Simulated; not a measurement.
# What PBE and r²SCAN cost for CaGe2N2

The system is a crystal of composition CaGe2N2. A run at the r²SCAN level (10 atoms, 8×8×8 k mesh) finished in 3.1 min, on 1 thread of an Intel Xeon at 2.5 GHz (Skylake/Cascade Lake). Every run below took under ten minutes.

Cell: 10 atoms, space group Ibam, edges of 6.547 Å, angles of 133°, 79.5° and 120°, 17.21 Å³ per atom. Single points with forces and stress, computed with an electronic-structure code. Settings: an 8×8×8 k mesh; no spin polarisation. Hardware for each run: 1 thread of an Intel Xeon at 2.5 GHz (Skylake/Cascade Lake).

| Method | Basis | Gap (eV) | Pressure (GPa) | Largest force (eV/Å) | Wall time | Notes |
| --- | --- | --- | --- | --- | --- | --- |
| PBE | PAW, 420 eV | none | 0.0 | 0.012 | 8.6 min | also bands on a path, DOS, Bader charges and populations |
| r²SCAN | PAW, 500 eV | none | −2.8 | 0.446 | 3.1 min |  |

No cost ratio is given, since the runs differ in settings.

The r²SCAN run was launched with `dft run input.yaml --threads 1 --pin off --max-ram 2560MiB --backend cpu --events-out ev --progress --plain --runs-dir out`.

Times are wall-clock times, each measured once on a host shared with other jobs, which makes it rough. The times of the program are those of a development build of December 2026. Results belong to these settings; their convergence is not shown here.
